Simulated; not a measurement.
# LaHg2In: results and run times by method

The system is a crystal of composition LaHg2In. A relaxation of cell and atoms at the r²SCAN level (4 atoms, 12×12×12 k mesh) finished in 64 s, on 1 thread of an Intel Xeon Platinum 8375C (Ice Lake). Every run below took under five minutes.

Starting cell: 4 atoms, space group Fm-3m, edges of 5.275 Å, angles of 60°, 25.94 Å³ per atom. Relaxations of cell and atoms, computed with an electronic-structure code. Settings: a 12×12×12 k mesh; no spin polarisation.
- PBE (plane waves to 420 eV with PAW): 68 s on 1 thread of an Arm Neoverse V1; relaxed volume 26.56 Å³/atom, no gap
- r²SCAN (plane waves to 500 eV with PAW): 64 s on 1 thread of an Intel Xeon Platinum 8375C (Ice Lake); relaxed volume 25.84 Å³/atom, no gap

No ratio is drawn from the two times, since the runs differ in hardware and settings.

The r²SCAN run was launched with `dft run input.yaml --threads 1 --pin off --max-ram 2560MiB --backend cpu --events-out ev --progress --plain --runs-dir out`.

Each time is the wall time of a single run on a host shared with other jobs, which makes it rough. The times of the program are those of a development build of December 2026. Results belong to these settings; their convergence is not shown here.
